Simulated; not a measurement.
# Timings for OF: PBE, CCSD(T) and more

OF has 2 atoms, and is taken here as neutral and with spin multiplicity 2. A run at the CCSD(T)/def2-QZVPP level (114 basis functions) took 33 s, on 4 threads of an Arm Neoverse V2.

No bond of normal length joins O and F, which come within 1.74 Å. Single points, run with an electronic-structure code.

| Method | Basis | Energy (hartree) | Correlation energy (hartree) | Dipole (D) | Wall time | Hardware | Notes |
| --- | --- | --- | --- | --- | --- | --- | --- |
| PBE | 6-31G (18 functions) | −174.64982 | – | – | 1.3 s | 1 thread, AMD EPYC 7R13 (Zen 3) | unrestricted |
| r²SCAN | 6-31G (18 functions) | −174.73380 | – | 0.70 | 1.8 s | 1 thread, AMD EPYC 7R13 (Zen 3) | unrestricted; also forces |
| HF | 6-31G (18 functions) | −174.12247 | – | – | 0.24 s | 1 thread, AMD EPYC 7R13 (Zen 3) | unrestricted |
| B3LYP | 6-31G (18 functions) | −174.80895 | – | – | 0.61 s | 1 thread, AMD EPYC 7R13 (Zen 3) | unrestricted |
| BHLYP | 6-31G (18 functions) | −174.74429 | – | – | 0.88 s | 1 thread, AMD EPYC 7R13 (Zen 3) | unrestricted |
| ωB97M-V | 6-31G (18 functions) | −174.76090 | – | 0.65 | 1.8 s | 1 thread, AMD EPYC 7R13 (Zen 3) | unrestricted; also forces |
| B2PLYP | 6-31G (18 functions) | −174.63408 | – | – | 1.1 s | 1 thread, AMD EPYC 7R13 (Zen 3) | 2 frozen orbitals; unrestricted |
| RPA@PBE | 6-31G (18 functions) | −174.40396 | −0.41048 | – | 2.1 s | 1 thread, AMD EPYC 7R13 (Zen 3) | 2 frozen orbitals; unrestricted |
| CCSD(T) | 6-31G (18 functions) | −174.31122 | −0.18875 | – | 1.8 s | 1 thread, AMD EPYC 7R13 (Zen 3) | 2 frozen orbitals; unrestricted; also forces |
| CCSD(T) | def2-QZVPP (114 functions) | −174.67589 | −0.45942 | – | 33 s | 4 threads, Arm Neoverse V2 | 2 frozen orbitals; unrestricted |
| CCSDT(Q) | 6-31G (18 functions) | −174.31461 | −0.19213 | – | 6.5 s | 1 thread, AMD EPYC 7R13 (Zen 3) | 2 frozen orbitals; unrestricted |
| CCSDTQ | 6-31G (18 functions) | −174.31421 | −0.19174 | – | 60 s | 1 × NVIDIA H100 + 2 threads, AMD EPYC 7R13 (Zen 3) | 2 frozen orbitals; unrestricted |
| full CI | 6-31G (18 functions) | −174.31427 | – | – | 35 s | 1 × NVIDIA H100 + 2 threads, AMD EPYC 7R13 (Zen 3) | 2 frozen orbitals; restricted open-shell |

No ratio to PBE/6-31G is drawn for the higher levels, because of different hardware or settings or searches for a lower state. ⟨S²⟩ of the unrestricted determinant reaches 1.57, against 0.75 for a pure spin state. CCSDTQ/6-31G lies 2.99 millihartree below CCSD(T)/6-31G. The T1 diagnostic reaches 0.083, so coupled cluster is less dependable here than usual.

The CCSD(T)/def2-QZVPP run was launched with `dft run in.yaml --threads 4 --pin off --events-out ev --progress --plain --max-ram 9574MiB`.

Times are wall-clock times, each measured once on a shared host, where other jobs can slow it. Other jobs may have used the GPU too. The times of the program are those of a development build of December 2026. Unless noted, its times include a search for a lower state from other starts. Results belong to these settings; their convergence is not shown here.
